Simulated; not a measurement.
What PBE and CCSDT(Q) cost for SiPH3

SiPH3 has 5 atoms, and is taken here as neutral and with spin multiplicity 3, which need not be its ground state. A run at the CCSDT(Q)/cc-pVDZ level (51 basis functions) finished in 83 s, on 1 thread of an Arm Neoverse V1. Every run below took under five minutes.

Neighbour distances: Si–P 2.17 Å, P–H 1.41 Å, Si–H 1.52 Å. Single points, computed with an electronic-structure code. Hardware for each run: 1 thread of an Arm Neoverse V1.

Method               Basis                   Energy (hartree)  Correlation energy (hartree)  Dipole (D)  Wall time  Notes
PBE                  cc-pVDZ (51 functions)  −632.20646        –                             –           2.0 s      unrestricted
r²SCAN               cc-pVDZ (51 functions)  −632.46645        –                             0.80        6.0 s      unrestricted; also forces
HF                   cc-pVDZ (51 functions)  −631.30905        –                             –           0.87 s     unrestricted
B3LYP                cc-pVDZ (51 functions)  −632.55591        –                             –           2.5 s      unrestricted
PBE0                 cc-pVDZ (51 functions)  −632.26671        –                             0.82        2.6 s      unrestricted; also forces
r²SCAN0              cc-pVDZ (51 functions)  −632.45900        –                             –           6.5 s      unrestricted
B2PLYP               cc-pVDZ (51 functions)  −632.24794        –                             –           2.6 s      10 frozen orbitals; unrestricted
RPA@PBE              cc-pVDZ (51 functions)  −631.67465        −0.39215                      –           2.9 s      10 frozen orbitals; unrestricted
FIC-NEVPT4(SD)(2,4)  6-31G (32 functions)    −631.31802        –                             –           0.93 s     frozen core; restricted open-shell
CCSD(T)              cc-pVDZ (51 functions)  −631.54742        −0.23837                      –           7.5 s      10 frozen orbitals; unrestricted; also forces
CCSDT(Q)             cc-pVDZ (51 functions)  −631.54939        −0.24033                      –           83 s       10 frozen orbitals; unrestricted

No ratio to PBE/cc-pVDZ is drawn for the higher levels, because of different settings or searches for a lower state. CCSDT(Q)/cc-pVDZ lies 1.97 millihartree below CCSD(T)/cc-pVDZ.

The CCSDT(Q)/cc-pVDZ run was launched with:
    dft run in.yaml --threads 1 --pin off --events-out ev --progress --plain --max-ram 2393MiB

Times are wall-clock times, each measured once on a shared host, where other jobs can slow it. The times of the program are those of a development build of December 2026. Unless noted, its times include a search for a lower state from other starts. Results belong to these settings; their convergence is not shown here.
